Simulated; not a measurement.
Timings for C4H7F3O2: r²SCAN, CCSD(T) and more

C4H7F3O2 (SMILES CC(O)C(F)OC(F)F) has 16 atoms, and is taken here as neutral and with spin multiplicity 1. A run at the CCSD(T)/def2-SVP level (161 basis functions) took 70 s, on 4 threads of an Arm Neoverse V2. Every run below took under five minutes.

Neighbour distances include: C–F 1.34 to 1.38 Å, C–O 1.37 to 1.41 Å, C–C 1.52 to 1.53 Å, O–H 0.97 Å. Single points, run with an electronic-structure code. Each one ran with 4 threads of an Arm Neoverse V2.

Method   Basis                       Energy (hartree)  Correlation energy (hartree)  Wall time  Notes
MP2      def2-TZVPP (377 functions)  −605.74134        −1.88729                      9.3 s      9 frozen orbitals
CCSD(T)  def2-SVP (161 functions)    −604.67982        −1.55743                      70 s       9 frozen orbitals

No cost ratio is given, since the runs differ in settings.

Another geometry was used too. Neighbour distances include: C–F 1.33 to 1.37 Å, C–O 1.36 to 1.40 Å, C–C 1.53 to 1.54 Å, O–H 0.97 Å. Single point, computed with an electronic-structure code. Settings: def2-SVP (161 functions); no search from other starts. r²SCAN-D4 took 1.9 s on 4 threads of an Arm Neoverse V2. Result: energy −605.86255 hartree.

The CCSD(T)/def2-SVP run was launched with:
    dft run input.yaml --threads 4 --pin off --max-ram 7830MiB --events-out events.jsonl --progress --plain --runs-dir runs

Times are wall-clock times, each measured once on a host shared with other jobs, which makes it rough. The times of the program are those of a development build of December 2026. Unless noted, its times include a search for a lower state from other starts. Results belong to these settings; their convergence is not shown here.
